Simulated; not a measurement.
CH2FNTe: results and run times by method

CH2FNTe (SMILES FC=N[TeH]) has 6 atoms, and is taken here as neutral and with spin multiplicity 1. A run at the r²SCAN-D4/def2-SVP level (78 basis functions) finished in 2.0 s, on 1 thread of an Arm Neoverse V1.

Neighbour distances include: N–Te 2.00 Å, C–F 1.34 Å, C–N 1.24 Å, Te–H 1.64 Å. Single points, run with an electronic-structure code. Each run used 1 thread of an Arm Neoverse V1.

Method     Basis                    Energy (hartree)  Wall time  Notes
r²SCAN-D4  def2-SVP (78 functions)  −461.73075        2.0 s      no search from other starts; core potential
HF         STO-3G (44 functions)    −6737.41951       0.48 s

No ratio is drawn from the two times, since the runs differ in settings.

The r²SCAN-D4/def2-SVP run was launched with:
    dft run input.yaml --threads 1 --pin off --max-ram 2610MiB --events-out events.jsonl --progress --plain --runs-dir runs

Times are wall-clock times, each measured once on a shared host, where other jobs can slow it. The times of the program are those of a development build of December 2026. Unless noted, its times include a search for a lower state from other starts. The results hold for the settings shown, and need not be converged.
